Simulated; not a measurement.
# The cost of calculations on LiPd2Bi

The system is a crystal of composition LiPd2Bi. A relaxation of cell and atoms at the r²SCAN level (4 atoms, 12×12×12 k mesh) finished in 2.1 min, on 1 thread of an Arm Neoverse V1. Every run below took under five minutes.

Starting cell: 4 atoms, space group Fm-3m, edges of 4.655 Å, angles of 60°, 17.83 Å³ per atom. Relaxations of cell and atoms, run with an electronic-structure code. Settings: a 12×12×12 k mesh; no spin polarisation. Each run used 1 thread of an Arm Neoverse V1.
- PBE (plane waves to 420 eV with PAW): 40 s; relaxed volume 17.69 Å³/atom, no gap
- r²SCAN (plane waves to 500 eV with PAW): 2.1 min; relaxed volume 17.14 Å³/atom, no gap

No ratio is drawn from the two times, since the runs differ in settings.

The r²SCAN run was launched with `dft run input.yaml --threads 1 --pin off --max-ram 2560MiB --backend cpu --events-out ev --progress --plain --runs-dir out`.

Each time is the wall time of a single run on a shared host, where other jobs can slow it. The times of the program are those of a development build of December 2026. The results hold for the settings shown, and need not be converged.
